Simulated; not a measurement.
# The cost of calculations on Th2SbN2

The system is a crystal of composition Th2SbN2. A run at the PBE0-D4 level (5 atoms, 6×6×6 k mesh) finished in 74 s, on 8 threads of an Arm Neoverse V1. Every run below took under five minutes.

Starting cell: 5 atoms, space group I4/mmm, edges of 7.410 Å, angles of 148.4°, 148.4° and 45.3°, 22.25 Å³ per atom. Relaxations at fixed volume, run with an electronic-structure code. Settings: an 8×8×8 k mesh; no spin polarisation. Each one ran with 8 threads of an Arm Neoverse N1.

| Method | Basis | Gap (eV) | Wall time |
| --- | --- | --- | --- |
| LDA | PAW, 420 eV | none | 20 s |
| PBEsol-D3(BJ) | PAW, 420 eV | none | 18 s |
| r²SCAN+rVV10 | PAW, 500 eV | none | 35 s |

No ratio to LDA is drawn for r²SCAN+rVV10, since the runs differ in settings.

The cell is the same as at the start above. Single points with forces, stress and populations, run with an electronic-structure code. Settings: plane waves to 420 eV with PAW; a 6×6×6 k mesh; no spin polarisation. Hardware for each run: 8 threads of an Arm Neoverse V1.

| Method | Gap (eV) | Pressure (GPa) | Largest force (eV/Å) | Wall time | Notes |
| --- | --- | --- | --- | --- | --- |
| PBE | none | 1.9 | 0.043 | 1.9 s | also fields on a grid |
| PBE0-D4 | none | −2.8 | 0.514 | 74 s | also DOS |

No cost ratio is given, since the runs differ in settings.

The PBE0-D4 run was launched with `dft run input.yaml --threads 8 --pin off --max-ram 12288MiB --backend cpu --events-out ev --progress --plain --runs-dir out`.

Each time is the wall time of a single run on a shared host, where other jobs can slow it. The program was a development build of December 2026, and later builds may differ in speed. Results belong to these settings; their convergence is not shown here.
